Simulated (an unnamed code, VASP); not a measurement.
# The cost of calculations on CaSnAs

The system is a crystal of composition CaSnAs. A run at the HSE06 level (6 atoms, 3×3×1 k mesh) took 12 min in VASP, with 1 MPI rank on an AMD EPYC (Zen 5).

Cell: 6 atoms, space group P6_3mc, edges of 4.112, 4.112 and 12.049 Å, angles of 90°, 90° and 60°, 29.40 Å³ per atom. Single point with forces and stress, run with VASP 6.6.1. Settings: plane waves to 400 eV with PAW (As, Ca_sv, Sn_d); a 3×3×1 k mesh; no spin polarisation. HSE06 took 12 min with 1 MPI rank on an AMD EPYC (Zen 5). Result: no gap, pressure −0.6 GPa, largest force 0.459 eV/Å.

The time of HSE06 includes a first step with PBE, which took 16 s.

Another cell: 6 atoms, space group P6_3mc, edges of 4.064, 4.064 and 11.909 Å, angles of 90°, 90° and 60°, 28.38 Å³ per atom. Single point with forces, stress and fields on a grid, computed with the unnamed code. Settings: plane waves to 420 eV with PAW; a 5×5×2 k mesh; no spin polarisation; PBE. Result: no gap, pressure 0.8 GPa, largest force 0.801 eV/Å.

The forces show that the atoms are well away from equilibrium.

Each step of the HSE06 run was launched with `mpirun -np 1 vasp_std > vasp.out`.

Each time is the wall time of a single run on a host shared with other jobs, which makes it rough. The unnamed code was a development build of December 2026. The 3×3×1 mesh is coarse, and a denser one would cost more. Results belong to these settings; their convergence is not shown here.
